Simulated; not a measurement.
How long does PBE0 take for AgSn2?

AgSn2 has 3 atoms, and is taken here with a charge of −1 and with spin multiplicity 3, which need not be its ground state. A run at the PBE0-D4/def2-TZVPD level (152 basis functions) took 11 s, on 4 threads of an Arm Neoverse V2. Every run below took under a minute.

Neighbour distances: Sn–Sn 2.82 Å, Ag–Sn 2.78 Å. Single points, run with an electronic-structure code. Settings: def2-TZVPD (152 functions); unrestricted; no search from other starts; core potential. Each one ran with 4 threads of an Arm Neoverse V2.

Method     Energy (hartree)  Wall time  Notes
PBE-D4     −575.70229        7.5 s      started from an earlier run
r²SCAN-D4  −575.89134        35 s       started from an earlier run
PBE0-D4    −575.68803        11 s

No ratio to PBE-D4 is drawn for r²SCAN-D4 or PBE0-D4, because of different settings or a start from an earlier run. The highest filled level lies above zero in at least one run, where the extra charge is then held only by the finite basis.

The PBE0-D4 run was launched with:
    dft run in.yaml --threads 4 --pin off --events-out ev --progress --plain --max-ram 3916MiB

Each time is the wall time of a single run on a shared host, where other jobs can slow it. The program was a development build of December 2026, and later builds may differ in speed. The results hold for the settings shown, and need not be converged.
